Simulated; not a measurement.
# The cost of calculations on TiCd3

The system is a crystal of composition TiCd3. A relaxation of cell and atoms at the r²SCAN level (4 atoms, 12×12×12 k mesh) took 72 s, on 1 thread of an Intel Xeon Platinum 8488C (Sapphire Rapids). Every run below took under five minutes.

Starting cell: 4 atoms, space group Pm-3m, edges of 4.303 Å, angles of 90°, 19.92 Å³ per atom. Relaxations of cell and atoms, computed with an electronic-structure code. Settings: a 12×12×12 k mesh; no spin polarisation.

| Method | Basis | Relaxed volume (Å³/atom) | Gap (eV) | Wall time | Hardware |
| --- | --- | --- | --- | --- | --- |
| PBE | PAW, 420 eV | 20.12 | none | 59 s | 1 thread, Arm Neoverse V1 |
| r²SCAN | PAW, 500 eV | 19.53 | none | 72 s | 1 thread, Intel Xeon Platinum 8488C (Sapphire Rapids) |

No ratio is drawn from the two times, since the runs differ in hardware and settings.

The r²SCAN run was launched with `dft run input.yaml --threads 1 --pin off --max-ram 3072MiB --backend cpu --events-out ev --progress --plain --runs-dir out`.

Times are wall-clock times, each measured once on a host shared with other jobs, which makes it rough. The times of the program are those of a development build of December 2026. The results hold for the settings shown, and need not be converged.
